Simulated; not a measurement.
# LiMoN2 at 2 levels of theory: results, times and hardware

The system is a crystal of composition LiMoN2. A run at the r²SCAN level (4 atoms, 12×12×12 k mesh) needed 64 s, on 1 thread of an Intel Xeon Platinum 8375C (Ice Lake).

Cell: 4 atoms, space group R3m, edges of 5.556 Å, angles of 30.2°, 9.59 Å³ per atom. Single points with forces and stress, computed with an electronic-structure code. Settings: no spin polarisation.

| Method | Basis | k mesh | Gap (eV) | Pressure (GPa) | Largest force (eV/Å) | Wall time | Hardware | Notes |
| --- | --- | --- | --- | --- | --- | --- | --- | --- |
| PBE | PAW, 420 eV | 18×18×18 | none | 2.8 | 0.079 | 91 s | 1 thread, Arm Neoverse V1 | also analysis of states |
| r²SCAN | PAW, 500 eV | 12×12×12 | none | −0.5 | 0.117 | 64 s | 1 thread, Intel Xeon Platinum 8375C (Ice Lake) | also Bader charges and fields on a grid |

No ratio is drawn from the two times, since the runs differ in hardware and settings.

The r²SCAN run was launched with `dft run input.yaml --threads 1 --pin off --max-ram 2560MiB --backend cpu --events-out ev --progress --plain --runs-dir out`.

Times are wall-clock times, each measured once on a shared host, where other jobs can slow it. The program was a development build of December 2026, and later builds may differ in speed. Results belong to these settings; their convergence is not shown here.
